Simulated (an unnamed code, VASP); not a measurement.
# The cost of calculations on YIr3Si2

The system is a periodic cell of composition YIr3Si2. A run at the r²SCAN level (6 atoms, 5×5×8 k mesh) needed 8.0 min in VASP, with 1 MPI rank on an Intel Xeon Platinum 8488C (Sapphire Rapids).

Cell: 6 atoms, edges of 5.800, 5.800 and 3.312 Å, angles of 89.8°, 89.8° and 119.9°, 16.09 Å³ per atom. Single point with forces, stress and fields on a grid, run with the unnamed code. Settings: plane waves to 420 eV with PAW; a 4×4×5 k mesh; no spin polarisation; PBEsol. Result: no gap, pressure 3.8 GPa, largest force 0.213 eV/Å.

Another cell: 6 atoms, space group C2/m, edges of 5.766, 5.771 and 3.306 Å, angles of 89.4°, 88.8° and 60°, 15.88 Å³ per atom. Single point with forces and stress, run with VASP 6.6.1. Settings: plane waves to 550 eV with PAW (Ir, Si, Y_sv); a 5×5×8 k mesh; no spin polarisation. r²SCAN took 8.0 min with 1 MPI rank on an Intel Xeon Platinum 8488C (Sapphire Rapids). Result: no gap, pressure 10.5 GPa, largest force 0.081 eV/Å.

The time of r²SCAN includes a first step with PBE, which took 2.2 min.

Each step of the r²SCAN run was launched with `mpirun -np 1 vasp_std > vasp.out`.

Each time is the wall time of a single run on a host shared with other jobs, which makes it rough. The results hold for the settings shown, and need not be converged.
